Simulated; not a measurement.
The cost of calculations on BPN2H8

BPN2H8 has 12 atoms, and is taken here as neutral and with spin multiplicity 1. A geometry optimisation at the PBE0/6-31G* level (80 basis functions) needed 1.9 min, on 1 thread of an Arm Neoverse V1.

Neighbour distances at the start include: B–P 1.92 Å, B–N 1.41 Å, P–H 1.42 Å, N–H 1.01 Å. No bond of normal length joins BPN2H6 and H2, which come within 2.23 Å. Geometry optimisation, run with an electronic-structure code. Settings: 6-31G* (80 functions). PBE0 took 1.9 min on 1 thread of an Arm Neoverse V1. Result: energy −480.24141 hartree, dipole 2.71 D.

Neighbour distances at the start include: B–P 1.92 Å, B–N 1.41 Å, P–H 1.45 Å, N–H 1.02 Å. No bond of normal length joins BPN2H6 and H2, which come within 2.07 Å. Geometry optimisation, run with an electronic-structure code. Settings: def2-SVP (100 functions). LDA took 16 s on 2 threads of an Arm Neoverse V2. Result: energy −477.85305 hartree, dipole 2.70 D.

The PBE0/6-31G* run was launched with:
    dft run input.yaml --threads 1 --pin off --max-ram 2048MiB --backend cpu --events-out ev --progress --plain --runs-dir out

Times are wall-clock times, each measured once on a shared host, where other jobs can slow it. The times of the program are those of a development build of December 2026. Unless noted, its times include a search for a lower state from other starts. The results hold for the settings shown, and need not be converged.
